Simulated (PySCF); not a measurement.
# What PBE0 and B3LYP cost for C3H8GeNO2

C3H8GeNO2 (SMILES C[N](C)[GeH2][C](=O)[O-]) has 15 atoms, and is taken here with a charge of −1 and with spin multiplicity 1. An NMR calculation at the B3LYP/pcSseg-1 level (183 basis functions) finished in 20 s in PySCF, on 1 thread of an AMD EPYC 9B14. Every run below took under a minute.

Neighbour distances include: Ge–N 1.90 Å, Ge–C 2.07 Å, C–O 1.23 Å, C–N 1.44 Å. NMR calculations, computed with PySCF 2.14.0 (with in-house routines). Settings: pcSseg-1 (183 functions); density fitting. Hardware for each run: 1 thread of an AMD EPYC 9B14.
- B3LYP: 20 s; mean C shielding 94.1 ppm, mean H shielding 28.51 ppm, HOMO–LUMO gap 5.14 eV
- PBE0 (continuum solvent, dichloromethane): 20 s; mean C shielding 99.1 ppm, mean H shielding 28.30 ppm, HOMO–LUMO gap 5.85 eV

No cost ratio is given, since the runs differ in settings.

Each time is the wall time of a single run on a host shared with other jobs, which makes it rough. The results hold for the settings shown, and need not be converged.
